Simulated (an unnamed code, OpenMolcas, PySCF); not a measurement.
# How long does CCSD(T) take for GaHOClF?

GaHOClF (SMILES [OH][Ga]([F])[Cl]) has 5 atoms, and is taken here as neutral and with spin multiplicity 1.

Neighbour distances: Ga–Cl 2.12 Å, Ga–F 1.73 Å, Ga–O 1.76 Å, O–H 0.97 Å. Single points, run with the unnamed code. Settings: def2-SVP (83 functions). Hardware for each run: 1 thread of an Intel Xeon Platinum 8375C (Ice Lake).

| Method | Energy (hartree) | Correlation energy (hartree) | Wall time | Notes |
| --- | --- | --- | --- | --- |
| PBE | −2559.66258 | – | 1.5 s |  |
| SVWN5 | −2554.65143 | – | 0.83 s |  |
| r²SCAN | −2560.20552 | – | 3.6 s |  |
| HF | −2557.23071 | – | 1.1 s |  |
| B3LYP | −2560.37544 | – | 2.2 s |  |
| PBE0-D4 | −2559.74224 | – | 1.8 s |  |
| ωB97M-V | −2560.14924 | – | 10 s |  |
| B2PLYP | −2559.66905 | – | 2.8 s | 16 frozen orbitals |
| MP2 | −2557.94519 | −0.71447 | 2.2 s | 16 frozen orbitals |
| RPA@PBE | −2558.21706 | −1.04436 | 3.3 s | 16 frozen orbitals |
| CCSD(T) | −2557.96622 | −0.73551 | 7.5 s | 16 frozen orbitals |

On like hardware and at like settings, ωB97M-V took about 2.8 times as long as r²SCAN, and MP2 about 0.62 times. A ratio under one can come from fewer iterations or a quieter host. No ratio to r²SCAN is drawn for B2PLYP, RPA@PBE or CCSD(T), because of different settings or searches for a lower state. MP2 gives 97 % of the correlation energy of CCSD(T).

Another geometry was used too. Neighbour distances: Ga–Cl 2.11 Å, Ga–F 1.73 Å, Ga–O 1.76 Å, O–H 0.96 Å. Single points, computed with PySCF 2.14.0. Settings: def2-SVPD (119 functions). Each run used 1 thread of an Arm Neoverse V1.

| Method | Energy (hartree) | Correlation energy (hartree) | HOMO–LUMO gap (eV) | Dipole (D) | Notes |
| --- | --- | --- | --- | --- | --- |
| PBE | −2559.69277 | – | 5.36 | 2.20 |  |
| r²SCAN | −2560.23110 | – | 6.12 | 2.24 |  |
| PBE0 | −2559.76616 | – | 7.89 | 2.27 |  |
| CCSD(T) | −2558.03133 | −0.77624 | – | – | 16 frozen orbitals |

The geometry is the same as just above. Single points, run with OpenMolcas 26.06. Settings: def2-SVPD (119 functions). Each run used 1 thread of an AMD EPYC 7R43 (Zen 3).

| Method | Energy (hartree) | Correlation energy (hartree) | HOMO–LUMO gap (eV) | Dipole (D) | Notes |
| --- | --- | --- | --- | --- | --- |
| PBE | −2559.69277 | – | 5.36 | 2.20 | also forces |
| r²SCAN | −2560.23102 | – | 6.12 | 2.24 | also forces |
| HF | −2557.25510 | – | 14.03 | 2.40 | also forces |
| B3LYP | −2560.40555 | – | 7.23 | 2.29 | also forces |
| B2PLYP | −2559.71000 | – | – | – | 16 frozen orbitals |
| MP2 | −2558.00743 | −0.75233 | – | – | 16 frozen orbitals |
| CCSD(T) | −2558.03133 | −0.77624 | – | – | 16 frozen orbitals; Cholesky decomposition |

The CCSD(T)/def2-SVPD (PySCF) run was launched with `OMP_NUM_THREADS=1 python job.py`.

Each time is the wall time of a single run on a shared host, where other jobs can slow it. The times of the unnamed code are those of a development build of December 2026. Unless noted, its times include a search for a lower state from other starts. The results hold for the settings shown, and need not be converged.
